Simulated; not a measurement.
# What PBE and r²SCAN cost for InB3As4

The system is a crystal of composition InB3As4. A run at the r²SCAN level (8 atoms, 8×8×8 k mesh) finished in 15 s, on 4 threads of an AMD EPYC 9B14 (Zen 4). Every run below took under five minutes.

Cell: 8 atoms, space group R3m, edges of 14.697 Å, angles of 12.9°, 17.31 Å³ per atom. Single points with forces, stress and bands on a path, run with an electronic-structure code. Settings: an 8×8×8 k mesh; no spin polarisation. Each one ran with 4 threads of an AMD EPYC 9B14 (Zen 4).
- PBE (plane waves to 420 eV with PAW): 10 s; no gap, pressure 1.9 GPa, largest force 0.168 eV/Å
- r²SCAN (plane waves to 500 eV with PAW): 15 s; no gap, pressure 0.0 GPa, largest force 0.004 eV/Å

No ratio is drawn from the two times, since the runs differ in settings.

Starting cell: 8 atoms, space group R3m, edges of 14.628 Å, angles of 13.1°, 17.49 Å³ per atom. Relaxation of cell and atoms, computed with an electronic-structure code. Settings: plane waves to 500 eV with PAW; an 8×8×8 k mesh; no spin polarisation. r²SCAN took 61 s on 4 threads of an AMD EPYC 9B14 (Zen 4). Result: relaxed volume 17.31 Å³/atom, no gap.

The r²SCAN (single point) run was launched with `dft run input.yaml --threads 4 --pin off --max-ram 6451MiB --backend cpu --events-out ev --progress --plain --runs-dir out`.

Each time is the wall time of a single run on a host shared with other jobs, which makes it rough. The times of the program are those of a development build of December 2026. Results belong to these settings; their convergence is not shown here.
